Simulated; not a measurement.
# La2Ti3ZnO10 at 2 levels of theory: results, times and hardware

The system is a crystal of composition La2Ti3ZnO10. A run at the r²SCAN level (16 atoms, 8×8×8 k mesh) needed 6.0 min, on 1 thread of an Arm Neoverse V2. Every run below took under ten minutes.

Cell: 16 atoms, space group I-4m2, edges of 14.025 Å, angles of 164.3°, 164.3° and 22.3°, 12.69 Å³ per atom. Single points with forces, stress, populations and field gradients, computed with an electronic-structure code. Settings: an 8×8×8 k mesh; no spin polarisation. Each one ran with 1 thread of an Arm Neoverse V2.
- PBE (plane waves to 420 eV with PAW): 2.5 min; gap 2.12 eV, pressure −0.7 GPa, largest force 0.142 eV/Å
- r²SCAN (plane waves to 500 eV with PAW; also fields on a grid): 6.0 min; gap 2.52 eV, pressure −4.4 GPa, largest force 0.210 eV/Å

No cost ratio is given, since the runs differ in settings.

The r²SCAN run was launched with `dft run input.yaml --threads 1 --pin off --max-ram 2560MiB --backend cpu --events-out ev --progress --plain --runs-dir out`.

Each time is the wall time of a single run on a host shared with other jobs, which makes it rough. The program was a development build of December 2026, and later builds may differ in speed. Gaps are read on the k mesh, which can miss the band edges. Results belong to these settings; their convergence is not shown here.
